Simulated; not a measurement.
B2H4SO at 6 levels of theory: results, times and hardware

B2H4SO (SMILES BOBS) has 8 atoms, and is taken here as neutral and with spin multiplicity 1. A run at the CCSD(T)/def2-TZVPP level (191 basis functions) needed 78 s, on 2 threads of an Arm Neoverse N1.

Neighbour distances: B–S 1.80 Å, B–O 1.34 to 1.35 Å, S–H 1.34 Å, B–H 1.19 to 1.20 Å. Single points, run with an electronic-structure code. Settings: def2-TZVPP (191 functions). Each run used 2 threads of an Arm Neoverse N1.

Method     Energy (hartree)  Correlation energy (hartree)  HOMO–LUMO gap (eV)  Wall time  Notes
PBE-D4     −525.33562        –                             –                   3.3 s
r²SCAN-D4  −525.57505        –                             –                   7.0 s
B3LYP-D4   −525.71772        –                             –                   4.3 s
PBE0-D4    −525.38282        –                             7.08                4.5 s
ωB97M-V    −525.60006        –                             –                   14 s
CCSD(T)    −524.93345        −0.67433                      –                   78 s       8 frozen orbitals

With matching settings and hardware, r²SCAN-D4 took about 2.2 times as long as PBE-D4, ωB97M-V about 4.3 times and CCSD(T) about 24 times.

The CCSD(T) run was launched with:
    dft run in.yaml --threads 2 --pin off --events-out ev --progress --plain --max-ram 4352MiB

Times are wall-clock times, each measured once on a shared host, where other jobs can slow it. The program was a development build of December 2026, and later builds may differ in speed. Unless noted, its times include a search for a lower state from other starts. Results belong to these settings; their convergence is not shown here.
